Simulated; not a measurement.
# How long does CCSD(T) take for C2H5BClFO?

C2H5BClFO (SMILES CC(O)(F)BCl) has 11 atoms, and is taken here as neutral and with spin multiplicity 1. A run at the CCSD(T)/def2-TZVPP level (267 basis functions) finished in 5.5 min, on 4 threads of an Arm Neoverse V1. Every run below took under ten minutes.

Neighbour distances include: B–Cl 1.73 Å, C–F 1.41 Å, C–O 1.38 Å, C–C 1.52 Å. Single points, run with an electronic-structure code. Hardware for each run: 4 threads of an Arm Neoverse V1.

| Method | Basis | Energy (hartree) | Correlation energy (hartree) | HOMO–LUMO gap (eV) | Dipole (D) | Wall time | Notes |
| --- | --- | --- | --- | --- | --- | --- | --- |
| PBE-D4 | def2-TZVPP (267 functions) | −738.99687 | – | 4.14 | 2.07 | 3.3 s | also forces |
| r²SCAN-D4 | def2-TZVPP (267 functions) | −739.32965 | – | 4.78 | 2.13 | 6.5 s | also forces |
| B3LYP-D4 | def2-TZVPP (267 functions) | −739.53555 | – | 6.21 | 2.12 | 6.0 s | also forces |
| PBE0-D4 | def2-TZVPP (267 functions) | −739.04966 | – | 6.63 | – | 4.0 s |  |
| ωB97X-V | def2-TZVPP (267 functions) | −739.34824 | – | 11.33 | – | 9.5 s |  |
| B2PLYP | def2-TZVPP (267 functions) | −739.17007 | – | – | – | 7.5 s | 10 frozen orbitals |
| MP2 | def2-QZVPP (505 functions) | −738.52360 | −1.20436 | – | – | 30 s | 10 frozen orbitals |
| CCSD(T) | def2-TZVPP (267 functions) | −738.49493 | −1.20053 | – | – | 5.5 min | 10 frozen orbitals |

On like hardware and at like settings, r²SCAN-D4/def2-TZVPP took about 2.0 times as long as PBE-D4/def2-TZVPP, and B3LYP-D4/def2-TZVPP about 1.8 times. No ratio to PBE-D4/def2-TZVPP is drawn for the other higher levels, since the runs differ in settings.

The CCSD(T)/def2-TZVPP run was launched with `dft run in.yaml --threads 4 --pin off --events-out ev --progress --plain --max-ram 10444MiB`.

Times are wall-clock times, each measured once on a shared host, where other jobs can slow it. The program was a development build of December 2026, and later builds may differ in speed. Unless noted, its times include a search for a lower state from other starts. Results belong to these settings; their convergence is not shown here.
